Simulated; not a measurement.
# Timings for TiH2F4: PBE, CCSD(T) and more

TiH2F4 has 7 atoms, and is taken here as neutral and with spin multiplicity 1. A run at the CCSD(T)/def2-TZVPP level (216 basis functions) took 1.8 min, on 8 threads of an Arm Neoverse V1.

Neighbour distances: Ti–F 1.74 to 2.09 Å, Ti–H 1.82 to 1.98 Å, F–H 1.08 Å. The geometry comes from a search for a transition state. Single points, run with an electronic-structure code. Each one ran with 8 threads of an Arm Neoverse V1.

| Method | Basis | Energy (hartree) | Correlation energy (hartree) | HOMO–LUMO gap (eV) | Wall time | Notes |
| --- | --- | --- | --- | --- | --- | --- |
| LDA | def2-TZVPP (216 functions) | −1245.88422 | – | – | 0.70 s |  |
| PBE-D4 | def2-TZVPP (216 functions) | −1249.86217 | – | – | 1.1 s |  |
| B97M-V | def2-TZVPP (216 functions) | −1250.08138 | – | – | 4.3 s |  |
| r²SCAN-D4 | def2-TZVPP (216 functions) | −1250.26163 | – | – | 2.4 s |  |
| HF | STO-3G (40 functions) | −1233.40190 | – | – | 0.15 s |  |
| B3LYP-D4 | def2-TZVPP (216 functions) | −1250.46152 | – | – | 1.4 s |  |
| PBE0-D4 | def2-TZVPP (216 functions) | −1249.84797 | – | 6.74 | 1.6 s |  |
| ωB97M-V | def2-TZVPP (216 functions) | −1250.26364 | – | – | 4.8 s |  |
| B2PLYP | def2-TZVPP (216 functions) | −1250.06122 | – | – | 2.9 s | 9 frozen orbitals |
| MP2 | def2-QZVPP (381 functions) | −1249.31736 | −1.61037 | – | 7.5 s | 9 frozen orbitals |
| RPA@PBE | def2-TZVPP (216 functions) | −1249.77689 | −2.24252 | – | 4.0 s | 9 frozen orbitals |
| CCSD(T) | def2-TZVPP (216 functions) | −1249.20768 | −1.53482 | – | 1.8 min | 9 frozen orbitals |

On like hardware and at like settings, B2PLYP/def2-TZVPP took about 2.8 times as long as PBE-D4/def2-TZVPP, RPA@PBE/def2-TZVPP about 3.8 times and CCSD(T)/def2-TZVPP about 110 times. No ratio to PBE-D4/def2-TZVPP is drawn for MP2/def2-QZVPP, since the runs differ in settings.

The CCSD(T)/def2-TZVPP run was launched with `dft run in.yaml --threads 8 --pin off --events-out ev --progress --plain --max-ram 19148MiB`.

Times are wall-clock times, each measured once on a shared host, where other jobs can slow it. The times of the program are those of a development build of December 2026. Unless noted, its times include a search for a lower state from other starts. The results hold for the settings shown, and need not be converged.
